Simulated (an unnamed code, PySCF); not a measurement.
Si4H9OF: results and run times by method

Si4H9OF (SMILES F[SiH](O[SiH3])[SiH2][SiH3]) has 15 atoms, and is taken here as neutral and with spin multiplicity 1. A run at the CCSD(T)/def2-SVP level (145 basis functions) needed 20 s in the unnamed code, on 4 threads of an Arm Neoverse V1.

Neighbour distances: Si–Si 2.35 Å, Si–F 1.65 Å, Si–O 1.67 to 1.68 Å, Si–H 1.50 to 1.51 Å. Single points, computed with the unnamed code. Hardware for each run: 4 threads of an Arm Neoverse V1.

Method   Basis                       Energy (hartree)  Correlation energy (hartree)  Wall time  Notes
MP2      def2-TZVPP (356 functions)  −1336.53224       −0.98269                      10 s       22 frozen orbitals
CCSD(T)  def2-SVP (145 functions)    −1335.76699       −0.86482                      20 s       22 frozen orbitals

No ratio is drawn from the two times, since the runs differ in settings.

Another geometry was used too. Neighbour distances: Si–Si 2.29 to 2.33 Å, Si–F 1.62 Å, Si–O 1.62 Å, Si–H 1.46 to 1.48 Å. NMR calculation with field gradients, run with PySCF 2.14.0 (with in-house routines). Settings: pcSseg-1 (175 functions); density fitting; PBE0. Result: mean H shielding 27.40 ppm, HOMO–LUMO gap 7.34 eV.

Another geometry was used too. Neighbour distances: Si–Si 2.30 to 2.33 Å, Si–F 1.62 Å, Si–O 1.62 Å, Si–H 1.46 to 1.48 Å. Single point, computed with the unnamed code. Settings: def2-SVP (145 functions); no search from other starts. r²SCAN-D4 took 2.2 s on 4 threads of an Arm Neoverse V1. Result: energy −1337.87589 hartree.

The CCSD(T)/def2-SVP run was launched with:
    dft run input.yaml --threads 4 --pin off --max-ram 7830MiB --events-out events.jsonl --progress --plain --runs-dir runs

Each time is the wall time of a single run on a shared host, where other jobs can slow it. The times of the unnamed code are those of a development build of December 2026. Unless noted, its times include a search for a lower state from other starts. Results belong to these settings; their convergence is not shown here.
